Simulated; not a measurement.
# How long does B3LYP take for CH4ClFMgO?

CH4ClFMgO has 9 atoms, and is taken here as neutral and with spin multiplicity 1. A geometry optimisation at the B3LYP-D4/def2-SVP level (98 basis functions) needed 50 s, on 2 threads of an Intel Xeon Platinum 8488C (Sapphire Rapids).

Neighbour distances at the start include: Mg–Cl 2.19 Å, Mg–O 1.99 Å, C–O 1.39 Å, F–H 0.92 Å. No bond of normal length joins CH3ClMgO and HF, which come within 2.26 Å. Geometry optimisation, computed with an electronic-structure code. Settings: def2-SVP (98 functions). B3LYP-D4 took 50 s on 2 threads of an Intel Xeon Platinum 8488C (Sapphire Rapids). Result: energy −875.69559 hartree, dipole 6.04 D.

Neighbour distances at the start include: Mg–Cl 2.24 Å, Mg–O 1.99 Å, C–O 1.43 Å, F–H 0.93 Å. No bond of normal length joins CH3ClMgO and HF, which come within 2.25 Å. Geometry optimisation, run with an electronic-structure code. Settings: 6-31G (61 functions). CAM-B3LYP took 45 s on 2 threads of an Arm Neoverse V2. Result: energy −875.86087 hartree, dipole 6.56 D.

The B3LYP-D4/def2-SVP run was launched with `dft run input.yaml --threads 2 --pin off --max-ram 3072MiB --backend cpu --events-out ev --progress --plain --runs-dir out`.

Each time is the wall time of a single run on a shared host, where other jobs can slow it. The program was a development build of December 2026, and later builds may differ in speed. Unless noted, its times include a search for a lower state from other starts. The results hold for the settings shown, and need not be converged.
